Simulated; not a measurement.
# AlB2SiH4Cl: results and run times by method

AlB2SiH4Cl has 9 atoms, and is taken here as neutral and with spin multiplicity 1. A run at the CCSD(T)/def2-TZVPP level (244 basis functions) took 8.6 min, on 2 threads of an Arm Neoverse V1. Every run below took under ten minutes.

Neighbour distances include: Al–Si 2.57 Å, B–Cl 1.71 Å, B–Si 1.93 Å, Al–B 2.01 to 2.25 Å. Single points, run with an electronic-structure code. Each run used 2 threads of an Arm Neoverse V1.

| Method | Basis | Energy (hartree) | Correlation energy (hartree) | HOMO–LUMO gap (eV) | Dipole (D) | Wall time | Notes |
| --- | --- | --- | --- | --- | --- | --- | --- |
| LDA | def2-TZVPP (244 functions) | −1039.95893 | – | 2.91 | – | 2.5 s |  |
| BLYP-D4 | def2-TZVPP (244 functions) | −1044.21605 | – | 2.91 | – | 4.2 s |  |
| B97M-V | def2-TZVPP (244 functions) | −1044.02112 | – | 3.25 | – | 16 s |  |
| r²SCAN-D4 | def2-TZVPP (244 functions) | −1044.12191 | – | 3.24 | 2.07 | 9.5 s | also forces |
| HF | aug-cc-pVDZ (163 functions) | −1041.98862 | – | – | 2.57 | 4.3 s | also forces |
| BHLYP-D4 | def2-TZVPP (244 functions) | −1044.20885 | – | 6.14 | – | 6.5 s |  |
| HSE06-D4 | def2-TZVPP (244 functions) | −1043.75805 | – | 3.81 | – | 7.0 s |  |
| PBE0-D4 | def2-TZVPP (244 functions) | −1043.78239 | – | 4.56 | – | 7.0 s |  |
| PBE-QIDH | def2-TZVPP (244 functions) | −1043.50294 | – | – | – | 12 s | 17 frozen orbitals |
| MP2 | def2-QZVPP (444 functions) | −1042.70761 | −0.65125 | – | – | 36 s | 17 frozen orbitals |
| RPA@PBE | def2-TZVPP (244 functions) | −1043.03459 | −1.06934 | – | – | 9.5 s | 17 frozen orbitals |
| CCSD(T) | def2-TZVPP (244 functions) | −1042.71559 | −0.68959 | – | – | 8.6 min | 17 frozen orbitals |

At the same numerical settings on the same kind of machine, PBE-QIDH/def2-TZVPP took about 4.8 times as long as LDA/def2-TZVPP, RPA@PBE/def2-TZVPP about 3.8 times and CCSD(T)/def2-TZVPP about 210 times. No ratio to LDA/def2-TZVPP is drawn for r²SCAN-D4/def2-TZVPP or MP2/def2-QZVPP, since the runs differ in settings.

The CCSD(T)/def2-TZVPP run was launched with `dft run in.yaml --threads 2 --pin off --events-out ev --progress --plain --max-ram 4352MiB`.

Each time is the wall time of a single run on a host shared with other jobs, which makes it rough. The times of the program are those of a development build of December 2026. Unless noted, its times include a search for a lower state from other starts. Results belong to these settings; their convergence is not shown here.
